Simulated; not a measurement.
# C5H7NO3: results and run times by method

C5H7NO3 (SMILES NC(=O)C1C=C(O)CO1) has 16 atoms, and is taken here as neutral and with spin multiplicity 1. A run at the CCSD(T)/def2-SVP level (161 basis functions) needed 2.0 min, on 2 threads of an Intel Xeon Platinum 8488C (Sapphire Rapids). Every run below took under five minutes.

Neighbour distances include: C–O 1.21 to 1.42 Å, C–N 1.35 Å, C–C 1.34 to 1.53 Å, O–H 0.96 Å. Single points, run with an electronic-structure code. Each one ran with 2 threads of an Intel Xeon Platinum 8488C (Sapphire Rapids).
- MP2 (def2-TZVPP, 377 functions; 9 frozen orbitals): 24 s; energy −474.33179 hartree, correlation energy −1.69717 hartree
- CCSD(T) (def2-SVP, 161 functions; 9 frozen orbitals): 2.0 min; energy −473.54060 hartree, correlation energy −1.45916 hartree

No ratio is drawn from the two times, since the runs differ in settings.

Another geometry was used too. Neighbour distances include: C–O 1.21 to 1.43 Å, C–N 1.34 Å, C–C 1.33 to 1.54 Å, O–H 0.96 Å. Single point, computed with an electronic-structure code. Settings: def2-SVP (161 functions); no search from other starts. r²SCAN-D4 took 2.7 s on 2 threads of an Intel Xeon Platinum 8488C (Sapphire Rapids). Result: energy −474.55052 hartree, HOMO–LUMO gap 5.14 eV.

The CCSD(T)/def2-SVP run was launched with `dft run input.yaml --threads 2 --pin off --max-ram 5220MiB --events-out events.jsonl --progress --plain --runs-dir runs`.

Times are wall-clock times, each measured once on a shared host, where other jobs can slow it. The program was a development build of December 2026, and later builds may differ in speed. Unless noted, its times include a search for a lower state from other starts. The results hold for the settings shown, and need not be converged.
